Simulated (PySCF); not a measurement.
How long does CCSD(T) take for AlH4?

AlH4 has 5 atoms, and is taken here as neutral and with spin multiplicity 2. A run at the CCSD(T)/jun-cc-pV(T+d)Z level (104 basis functions) took 46 s in PySCF, on 1 thread of an Arm Neoverse V1.

Neighbour distances: Al–H 1.60 Å. No bond of normal length joins AlH2, H and H, which come within 0.78 Å. Single points, run with PySCF 2.14.0 (with in-house routines). Settings: unrestricted. Each run used 1 thread of an Arm Neoverse V1.

Method        Basis                            Energy (hartree)  Correlation energy (hartree)  Dipole (D)  Wall time  Notes
HF            jun-cc-pV(T+d)Z (104 functions)  −244.16749        –                             1.24        0.30 s     density fitting
B3LYP-D3(BJ)  ma-def2-TZVP (65 functions)      −244.77624        –                             1.09        0.82 s     density fitting
MP2           jun-cc-pV(T+d)Z (104 functions)  −244.27235        −0.10487                      –           2.3 s      5 frozen orbitals
CCSD(T)       jun-cc-pV(T+d)Z (104 functions)  −244.30099        −0.13351                      –           46 s       5 frozen orbitals

No ratio to HF/jun-cc-pV(T+d)Z is drawn for B3LYP-D3(BJ)/ma-def2-TZVP, MP2/jun-cc-pV(T+d)Z or CCSD(T)/jun-cc-pV(T+d)Z, since the runs differ in settings. MP2/jun-cc-pV(T+d)Z gives 79 % of the correlation energy of CCSD(T)/jun-cc-pV(T+d)Z.

Each time is the wall time of a single run on a host shared with other jobs, which makes it rough. Results belong to these settings; their convergence is not shown here.
